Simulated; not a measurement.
# What LDA and r²SCAN cost for RuAs

The system is a crystal of composition RuAs. A run at the r²SCAN level (4 atoms, 10×10×8 k mesh) took 8.4 s, on 2 threads of an Intel Xeon Platinum 8488C (Sapphire Rapids). Every run below took under ten seconds.

Cell: 4 atoms, space group P6_3/mmc, edges of 3.651, 3.651 and 5.596 Å, angles of 90°, 90° and 120°, 16.15 Å³ per atom. Single points with forces, stress and populations, run with an electronic-structure code. Settings: a 10×10×8 k mesh; no spin polarisation. Hardware for each run: 2 threads of an Intel Xeon Platinum 8488C (Sapphire Rapids).
- LDA (plane waves to 420 eV with PAW): 2.8 s; no gap, pressure −10.4 GPa
- PBEsol (plane waves to 420 eV with PAW): 6.5 s; no gap, pressure −6.8 GPa
- r²SCAN (plane waves to 500 eV with PAW; also fields on a grid): 8.4 s; no gap, pressure −3.5 GPa

No ratio to LDA is drawn for r²SCAN, since the runs differ in settings.

The r²SCAN run was launched with `dft run input.yaml --threads 2 --pin off --max-ram 2662MiB --backend cpu --events-out ev --progress --plain --runs-dir out`.

Each time is the wall time of a single run on a shared host, where other jobs can slow it. The program was a development build of December 2026, and later builds may differ in speed. Results belong to these settings; their convergence is not shown here.
